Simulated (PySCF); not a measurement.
# The cost of calculations on CH8Ge2S2

CH8Ge2S2 (SMILES C[S][GeH2][S][GeH3]) has 13 atoms, and is taken here as neutral and with spin multiplicity 1. An NMR calculation at the PBE0/pcSseg-1 level (187 basis functions) took 42 s in PySCF, on 1 thread of an Arm Neoverse N1. Every run below took under a minute.

Neighbour distances: Ge–S 2.20 to 2.23 Å, C–S 1.83 Å, Ge–H 1.50 to 1.52 Å, C–H 1.08 to 1.09 Å. NMR calculations, run with PySCF 2.14.0 (with in-house routines). Settings: density fitting. Each one ran with 1 thread of an Arm Neoverse N1.

| Method | Basis | Mean C shielding (ppm) | Mean H shielding (ppm) | HOMO–LUMO gap (eV) | Wall time | Notes |
| --- | --- | --- | --- | --- | --- | --- |
| LDA | 3-21G (95 functions) | 193.0 | 28.46 | 4.38 | 21 s | also field gradients and a triplet excitation |
| PBE0 | pcSseg-1 (187 functions) | 172.2 | 27.82 | 6.65 | 42 s |  |

No ratio is drawn from the two times, since the runs differ in settings.

Times are wall-clock times, each measured once on a host shared with other jobs, which makes it rough. The results hold for the settings shown, and need not be converged.
